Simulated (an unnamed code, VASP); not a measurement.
# CsScI4: results and run times by method

The system is a crystal of composition CsScI4. A relaxation of cell and atoms at the r²SCAN+rVV10 level (6 atoms, 4×4×6 k mesh) finished in 2.9 min in the unnamed code, on 2 threads of an Arm Neoverse V2.

Starting cell: 6 atoms, space group Cmmm, edges of 8.182, 8.182 and 4.345 Å, angles of 90°, 90° and 90.6°, 48.47 Å³ per atom. Relaxation of cell and atoms, run with the unnamed code. Settings: plane waves to 500 eV with PAW; a 4×4×6 k mesh; no spin polarisation. r²SCAN+rVV10 took 2.9 min on 2 threads of an Arm Neoverse V2. Result: relaxed volume 48.63 Å³/atom, gap 1.90 eV.

The cell is the same as at the start above. Single point with forces and stress, computed with VASP 6.6.1. Settings: plane waves to 500 eV with PAW (Cs_sv, I, Sc_sv); a 4×4×4 k mesh; no spin polarisation. PBEsol result: gap 1.60 eV, pressure 0.1 GPa, largest force 0.014 eV/Å.

The r²SCAN+rVV10 run was launched with `dft run input.yaml --threads 2 --pin off --max-ram 2211MiB --backend cpu --events-out ev --progress --plain --runs-dir out`.

Each time is the wall time of a single run on a shared host, where other jobs can slow it. The unnamed code was a development build of December 2026, and later builds may differ in speed. Gaps are read on the k mesh, which can miss the band edges. Results belong to these settings; their convergence is not shown here.
